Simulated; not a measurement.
# Timings for LaTi7O16: PBE, HSE06 and more

The system is a supercell of composition LaTi7O16 with a charge of +1 per cell. A run at the HSE06 level (24 atoms, 1×1×1 shifted k mesh) finished in 19 s, on 8 threads of an Arm Neoverse V2, building on an earlier run. Every run below took under a minute.

Cell: 24 atoms, edges of 7.597, 7.597 and 5.545 Å, angles of 110°, 110° and 90°, 11.67 Å³ per atom. Single points with forces, computed with an electronic-structure code. Settings: a 1×1×1 shifted k mesh; no spin polarisation. Each one ran with 8 threads of an Arm Neoverse V2.

| Method | Basis | Gap (eV) | Largest force (eV/Å) | Wall time | Notes |
| --- | --- | --- | --- | --- | --- |
| PBE | PAW (an earlier set), 550 eV | 2.62 | 0.035 | 2.5 s |  |
| r²SCAN | PAW (an earlier set), 500 eV | 3.00 | 0.278 | 4.0 s |  |
| HSE06 | PAW (an earlier set), 420 eV | 4.34 | 0.918 | 19 s | started from an earlier run; also populations and analysis of states |

No ratio to PBE is drawn for r²SCAN or HSE06, since the runs differ in settings.

The HSE06 run was launched with `dft run input.yaml --threads 8 --pin off --max-ram 19783MiB --backend cpu --events-out ev --progress --plain --runs-dir out`.

Each time is the wall time of a single run on a host shared with other jobs, which makes it rough. The program was a development build of December 2026, and later builds may differ in speed. Gaps lie between the cell's highest filled and lowest empty level on the k mesh. The 1×1×1 mesh is coarse, and a denser one would cost more. Results belong to these settings; their convergence is not shown here.
